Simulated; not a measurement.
# The cost of calculations on PtTl2Sb2

The system is a crystal of composition PtTl2Sb2. A relaxation of cell and atoms at the r²SCAN+rVV10 level (10 atoms, 6×6×2 k mesh) took 2.8 min, on 4 threads of an Arm Neoverse V2. Every run below took under five minutes.

Starting cell: 10 atoms, space group C2/m, edges of 6.594, 6.594 and 10.435 Å, angles of 104.7°, 104.7° and 36.9°, 26.26 Å³ per atom. Relaxation of cell and atoms, computed with an electronic-structure code. Settings: plane waves to 500 eV with PAW; a 6×6×2 k mesh; no spin polarisation. r²SCAN+rVV10 took 2.8 min on 4 threads of an Arm Neoverse V2. Result: relaxed volume 27.24 Å³/atom, no gap.

Starting cell: 10 atoms, space group C2/m, edges of 6.424, 6.424 and 11.010 Å, angles of 101.1°, 101.1° and 39.7°, 28.38 Å³ per atom. Relaxation of cell and atoms, computed with an electronic-structure code. Settings: plane waves to 420 eV with PAW; a 6×6×2 k mesh; no spin polarisation. PBEsol took 2.6 min on 4 threads of an Arm Neoverse V2. Result: relaxed volume 26.26 Å³/atom, no gap.

The r²SCAN+rVV10 run was launched with `dft run input.yaml --threads 4 --pin off --max-ram 4608MiB --backend cpu --events-out ev --progress --plain --runs-dir out`.

Times are wall-clock times, each measured once on a host shared with other jobs, which makes it rough. The times of the program are those of a development build of December 2026. Results belong to these settings; their convergence is not shown here.
